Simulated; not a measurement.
# Timings for MoHO3F: B97M-V and PBE0

MoHO3F has 6 atoms, and is taken here with a charge of +1 and with spin multiplicity 2. A run at the PBE0/def2-TZVPD level (209 basis functions) finished in 12 s, on 2 threads of an Intel Xeon Platinum 8488C (Sapphire Rapids). Every run below took under five minutes.

Neighbour distances: Mo–F 1.84 Å, Mo–O 1.67 to 1.85 Å, O–H 0.97 Å. Single point, run with an electronic-structure code. Settings: def2-TZVPD (209 functions); unrestricted; core potential. PBE0 took 12 s on 2 threads of an Intel Xeon Platinum 8488C (Sapphire Rapids). Result: energy −393.87919 hartree.

Another geometry was used too. Neighbour distances: Mo–F 1.84 Å, Mo–O 1.67 to 1.86 Å, O–H 0.96 Å. Single point with forces, computed with an electronic-structure code. Settings: cc-pVTZ-DK (211 functions); restricted open-shell. B97M-V took 2.5 min on 4 threads of an Arm Neoverse N1. Result: energy −4373.74951 hartree.

The PBE0/def2-TZVPD run was launched with `dft run input.yaml --threads 2 --pin off --max-ram 5220MiB --events-out events.jsonl --progress --plain --runs-dir runs`.

Times are wall-clock times, each measured once on a host shared with other jobs, which makes it rough. The program was a development build of December 2026, and later builds may differ in speed. Unless noted, its times include a search for a lower state from other starts. Results belong to these settings; their convergence is not shown here.
